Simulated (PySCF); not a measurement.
# The cost of calculations on GaSiNH5SF

GaSiNH5SF (SMILES [NH2][Ga]([SH])[SiH2]F) has 10 atoms, and is taken here as neutral and with spin multiplicity 1. A run at the B3LYP/def2-SVP level (121 basis functions) finished in 2.3 min in PySCF, on 1 thread of an Intel Xeon at 2.5 GHz (Skylake/Cascade Lake). Every run below took under five minutes.

Neighbour distances include: Ga–S 2.21 Å, Ga–Si 2.40 Å, Ga–N 1.81 Å, Si–F 1.61 Å. Single points with forces, computed with PySCF 2.14.0. Settings: def2-SVP (121 functions). Each run used 1 thread of an Intel Xeon at 2.5 GHz (Skylake/Cascade Lake).

| Method | Energy (hartree) | HOMO–LUMO gap (eV) | Dipole (D) | Wall time |
| --- | --- | --- | --- | --- |
| PBE | −2768.88826 | 4.22 | 1.95 | 2.3 min |
| HF | −2766.04378 | 12.08 | 1.67 | 54 s |
| B3LYP | −2769.75672 | 5.76 | 1.80 | 2.3 min |
| PBE0 | −2768.99845 | 6.23 | 1.86 | 2.5 min |

On like hardware and at like settings, B3LYP took about as long as PBE. No ratio to PBE is drawn for PBE0, because of possibly different loads on the hosts.

The B3LYP run was launched with `OMP_NUM_THREADS=1 python job.py`.

Each time is the wall time of a single run on a shared host, where other jobs can slow it. The results hold for the settings shown, and need not be converged.
